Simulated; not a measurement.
# The cost of calculations on C3H4OZn

C3H4OZn (SMILES C#[C][Zn][O]C) has 9 atoms, and is taken here as neutral and with spin multiplicity 1. A run at the CCSD(T)/def2-TZVPP level (244 basis functions) finished in 3.2 min, on 4 threads of an Arm Neoverse V1.

Neighbour distances include: Zn–O 1.76 Å, Zn–C 1.85 Å, C–O 1.40 Å, C–C 1.21 Å. Single points, computed with an electronic-structure code. Hardware for each run: 4 threads of an Arm Neoverse V1.

| Method | Basis | Energy (hartree) | Correlation energy (hartree) | HOMO–LUMO gap (eV) | Dipole (D) | Wall time | Notes |
| --- | --- | --- | --- | --- | --- | --- | --- |
| LDA | def2-TZVPP (244 functions) | −1966.83729 | – | 4.42 | – | 1.3 s |  |
| revPBE-D4 | def2-TZVPP (244 functions) | −1971.19930 | – | 4.52 | – | 2.0 s |  |
| B97M-V | def2-TZVPP (244 functions) | −1970.98079 | – | 4.97 | – | 11 s |  |
| r²SCAN-D4 | def2-TZVPP (244 functions) | −1971.23676 | – | 5.03 | 1.08 | 5.5 s | also forces |
| HSE06-D4 | def2-TZVPP (244 functions) | −1970.87272 | – | 5.99 | – | 3.5 s |  |
| PBE0-D4 | def2-TZVPP (244 functions) | −1970.88474 | – | 6.76 | – | 3.2 s |  |
| ωB97X-V | def2-TZVPP (244 functions) | −1971.12856 | – | 11.06 | – | 8.5 s |  |
| PBE-QIDH | def2-TZVPP (244 functions) | −1970.60654 | – | – | – | 6.0 s | 13 frozen orbitals |
| MP2 | def2-QZVPP (448 functions) | −1969.96975 | −1.30312 | – | – | 20 s | 13 frozen orbitals |
| RPA@PBE | def2-TZVPP (244 functions) | −1970.29774 | −1.76254 | – | – | 5.5 s | 13 frozen orbitals |
| CCSD(T) | def2-TZVPP (244 functions) | −1969.85337 | −1.23715 | – | – | 3.2 min | 13 frozen orbitals |

With matching settings and hardware, PBE-QIDH/def2-TZVPP took about 4.6 times as long as LDA/def2-TZVPP, RPA@PBE/def2-TZVPP about 4.2 times and CCSD(T)/def2-TZVPP about 150 times. No ratio to LDA/def2-TZVPP is drawn for r²SCAN-D4/def2-TZVPP or MP2/def2-QZVPP, since the runs differ in settings.

The CCSD(T)/def2-TZVPP run was launched with `dft run in.yaml --threads 4 --pin off --events-out ev --progress --plain --max-ram 10444MiB`.

Times are wall-clock times, each measured once on a shared host, where other jobs can slow it. The times of the program are those of a development build of December 2026. Unless noted, its times include a search for a lower state from other starts. Results belong to these settings; their convergence is not shown here.
